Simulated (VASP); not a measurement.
Timings for NpN: PBE and r²SCAN

The system is a crystal of composition NpN. A run at the r²SCAN level (2 atoms, 12×12×12 k mesh) needed 11 min in VASP, with 1 MPI rank on an Intel Xeon 6975P-C (Granite Rapids).

Cell: 2 atoms, space group Fm-3m, edges of 3.447 Å, angles of 60°, 14.48 Å³ per atom. Single points, computed with VASP 6.6.1. Settings: a 12×12×12 k mesh.

Method  Basis                Gap (eV)  Pressure (GPa)  Net moment (μB)  Wall time  Hardware                                         Notes
PBE     PAW (N, Np), 600 eV  none      −11.4           –                31 s       1 MPI rank, AMD EPYC 9R14 (Zen 4)                no spin polarisation
r²SCAN  PAW (N, Np), 880 eV  none      9.6             3.49             11 min     1 MPI rank, Intel Xeon 6975P-C (Granite Rapids)  spin-polarised; also populations and fields on a grid

No ratio is drawn from the two times, since the runs differ in hardware and settings. The time of r²SCAN includes a first step with PBE, which took 2.4 min.

Each step of the r²SCAN run was launched with:
    mpirun -np 1 vasp_std > vasp.out

Each time is the wall time of a single run on a host shared with other jobs, which makes it rough. Some runs may not have reached the lowest state. Results belong to these settings; their convergence is not shown here.
